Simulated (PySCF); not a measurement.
C7H12 at 4 levels of theory: results, times and hardware

C7H12 (SMILES C=C(C)C(=C)CC) has 19 atoms, and is taken here as neutral and with spin multiplicity 1. An NMR calculation at the PBE0/pcSseg-1 level (179 basis functions) finished in 19 s in PySCF, on 1 thread of an Arm Neoverse V2. Every run below took under a minute.

Neighbour distances: C–C 1.33 to 1.53 Å, C–H 1.07 to 1.09 Å. NMR calculations, run with PySCF 2.14.0 (with in-house routines). Settings: density fitting. Each one ran with 1 thread of an Arm Neoverse V2.

Method   Basis                      Mean C shielding (ppm)  Mean H shielding (ppm)  HOMO–LUMO gap (eV)  Wall time  Notes
B97-D    pcSseg-1 (179 functions)   95.9                    28.88                   4.04                33 s       also field gradients and a triplet excitation
B3LYP    6-31G-J (132 functions)    101.1                   30.08                   5.68                13 s
LC-ωPBE  6-31++G** (198 functions)  117.9                   28.91                   10.26               38 s
PBE0     pcSseg-1 (179 functions)   98.1                    28.66                   5.95                19 s       continuum solvent, chloroform

No ratio to B97-D/pcSseg-1 is drawn for B3LYP/6-31G-J, LC-ωPBE/6-31++G** or PBE0/pcSseg-1, since the runs differ in settings.

Each time is the wall time of a single run on a host shared with other jobs, which makes it rough. The results hold for the settings shown, and need not be converged.
